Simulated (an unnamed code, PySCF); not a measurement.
# C2H7BN2 at 7 levels of theory: results, times and hardware

C2H7BN2 (SMILES CC#[N+][BH2-]N) has 12 atoms, and is taken here as neutral and with spin multiplicity 1.

Neighbour distances include: C–N 1.15 Å, C–C 1.45 Å, B–N 1.45 to 1.74 Å, N–H 1.01 Å. NMR calculations, computed with PySCF 2.14.0 (with in-house routines). Settings: pcSseg-2 (278 functions); density fitting.

| Method | Mean C shielding (ppm) | Mean H shielding (ppm) | HOMO–LUMO gap (eV) | Wall time | Hardware |
| --- | --- | --- | --- | --- | --- |
| KT2 | 128.1 | 29.20 | 3.67 | 69 s | 1 thread, Arm Neoverse N1 |
| PBE | 121.9 | 29.25 | 3.49 | 69 s | 1 thread, Arm Neoverse N1 |
| B3LYP | 121.2 | 29.52 | 5.37 | 50 s | 1 thread, Arm Neoverse N1 |
| PBE0 | 125.0 | 29.38 | 5.89 | 32 s | 1 thread, Arm Neoverse V1 |

With matching settings and hardware, B3LYP took about 0.73 times as long as PBE. A ratio under one can come from fewer iterations or a quieter host. No ratio to PBE is drawn for PBE0, since the runs differ in hardware.

Neighbour distances include: C–N 1.15 Å, C–C 1.45 Å, B–N 1.45 to 1.74 Å, N–H 1.01 Å. Single points, run with the unnamed code. Each run used 2 threads of an Intel Xeon at 2.7 GHz.

| Method | Basis | Energy (hartree) | Correlation energy (hartree) | Notes |
| --- | --- | --- | --- | --- |
| MP2 | def2-TZVPP (253 functions) | −214.33512 | −0.85747 | 5 frozen orbitals |
| CCSD(T) | def2-SVP (105 functions) | −214.00350 | −0.77120 | 5 frozen orbitals |

Another geometry was used too. Neighbour distances include: C–N 1.15 Å, C–C 1.43 Å, B–N 1.48 to 1.56 Å, N–H 1.01 Å. Single point, computed with the unnamed code. Settings: def2-SVP (105 functions); no search from other starts. r²SCAN-D4 result: energy −214.47542 hartree.

The MP2/def2-TZVPP run was launched with `dft run input.yaml --threads 2 --pin off --max-ram 4350MiB --events-out events.jsonl --progress --plain --runs-dir runs`.

Each time is the wall time of a single run on a host shared with other jobs, which makes it rough. The unnamed code was a development build of December 2026. Results belong to these settings; their convergence is not shown here.
